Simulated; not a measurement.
# The cost of calculations on C2H3Si2

C2H3Si2 (SMILES [SiH-]=C=C=[SiH2]) has 7 atoms, and is taken here with a charge of −1 and with spin multiplicity 1. A run at the r²SCAN-D4/def2-SVPD level (112 basis functions) took 3.6 s, on 2 threads of an Intel Xeon at 2.5 GHz (Skylake/Cascade Lake). Every run below took under ten seconds.

Neighbour distances: Si–C 1.80 Å, C–C 1.24 Å, Si–H 1.49 to 1.53 Å. Single points, computed with an electronic-structure code. Each one ran with 2 threads of an Intel Xeon at 2.5 GHz (Skylake/Cascade Lake).

| Method | Basis | Energy (hartree) | HOMO–LUMO gap (eV) | Wall time | Notes |
| --- | --- | --- | --- | --- | --- |
| r²SCAN-D4 | def2-SVPD (112 functions) | −656.58573 | 1.51 | 3.6 s | no search from other starts |
| HF | STO-3G (31 functions) | −647.42933 | – | 0.50 s |  |

No ratio is drawn from the two times, since the runs differ in settings.

The r²SCAN-D4/def2-SVPD run was launched with `dft run input.yaml --threads 2 --pin off --max-ram 4350MiB --events-out events.jsonl --progress --plain --runs-dir runs`.

Times are wall-clock times, each measured once on a shared host, where other jobs can slow it. The times of the program are those of a development build of December 2026. Unless noted, its times include a search for a lower state from other starts. The results hold for the settings shown, and need not be converged.
